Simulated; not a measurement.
Timings for Al2H2F: PBE, CCSD(T) and more

Al2H2F has 5 atoms, and is taken here as neutral and with spin multiplicity 2. A run at the CCSD(T)/def2-TZVPP level (143 basis functions) finished in 38 s, on 2 threads of an Arm Neoverse V2. Every run below took under a minute.

Neighbour distances: Al–Al 2.88 Å, Al–F 2.22 Å, Al–H 1.62 Å, F–H 0.99 Å. Single points, computed with an electronic-structure code. Settings: def2-TZVPP (143 functions); unrestricted. Each run used 2 threads of an Arm Neoverse V2.

Method     Energy (hartree)  Correlation energy (hartree)  Wall time  Notes
PBE-D4     −585.52531        –                             7.0 s
r²SCAN-D4  −585.78133        –                             18 s
B3LYP-D4   −585.93915        –                             6.0 s
PBE0-D4    −585.56250        –                             8.5 s
ωB97M-V    −585.81677        –                             26 s
CCSD(T)    −584.85353        −0.43780                      38 s       11 frozen orbitals

No ratio to PBE-D4 is drawn for the higher levels, because of different settings or searches for a lower state.

The CCSD(T) run was launched with:
    dft run in.yaml --threads 2 --pin off --events-out ev --progress --plain --max-ram 4352MiB

Each time is the wall time of a single run on a host shared with other jobs, which makes it rough. The program was a development build of December 2026, and later builds may differ in speed. Unless noted, its times include a search for a lower state from other starts. The results hold for the settings shown, and need not be converged.
